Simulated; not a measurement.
# ZrAg4N2 at 2 levels of theory: results, times and hardware

The system is a crystal of composition ZrAg4N2. A run at the r²SCAN level (7 atoms, 12×12×12 k mesh) needed 52 s, on 1 thread of an AMD EPYC 9R45 (Zen 5). Every run below took under five minutes.

Cell: 7 atoms, space group R-3m, edges of 11.799 Å, angles of 16°, 15.57 Å³ per atom. Single points with forces and stress, computed with an electronic-structure code. Settings: a 12×12×12 k mesh; no spin polarisation. Hardware for each run: 1 thread of an AMD EPYC 9R45 (Zen 5).
- PBE (plane waves to 420 eV with PAW; also bands on a path, DOS, Bader charges, populations and fields on a grid): 1.8 min; no gap, pressure 0.0 GPa, largest force 0.003 eV/Å
- r²SCAN (plane waves to 500 eV with PAW): 52 s; no gap, pressure −2.4 GPa, largest force 0.079 eV/Å

No cost ratio is given, since the runs differ in settings.

The r²SCAN run was launched with `dft run input.yaml --threads 1 --pin off --max-ram 2560MiB --backend cpu --events-out ev --progress --plain --runs-dir out`.

Times are wall-clock times, each measured once on a shared host, where other jobs can slow it. The times of the program are those of a development build of December 2026. Results belong to these settings; their convergence is not shown here.
